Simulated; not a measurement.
# The cost of calculations on CH7LiN2Si

CH7LiN2Si has 12 atoms, and is taken here as neutral and with spin multiplicity 1. A run at the r²SCAN-D4/def2-SVP level (104 basis functions) finished in 2.0 s, on 2 threads of an Arm Neoverse V1. Every run below took under ten seconds.

Neighbour distances include: Si–N 1.68 Å, Si–C 1.91 Å, Li–Si 2.78 Å, C–N 1.47 Å. Single points, computed with an electronic-structure code. Each run used 2 threads of an Arm Neoverse V1.
- r²SCAN-D4 (def2-SVP, 104 functions; no search from other starts): 2.0 s; energy −448.56164 hartree
- HF (STO-3G, 36 functions): 0.16 s; energy −441.96063 hartree

No ratio is drawn from the two times, since the runs differ in settings.

The r²SCAN-D4/def2-SVP run was launched with `dft run input.yaml --threads 2 --pin off --max-ram 4350MiB --events-out events.jsonl --progress --plain --runs-dir runs`.

Each time is the wall time of a single run on a shared host, where other jobs can slow it. The times of the program are those of a development build of December 2026. Unless noted, its times include a search for a lower state from other starts. The results hold for the settings shown, and need not be converged.
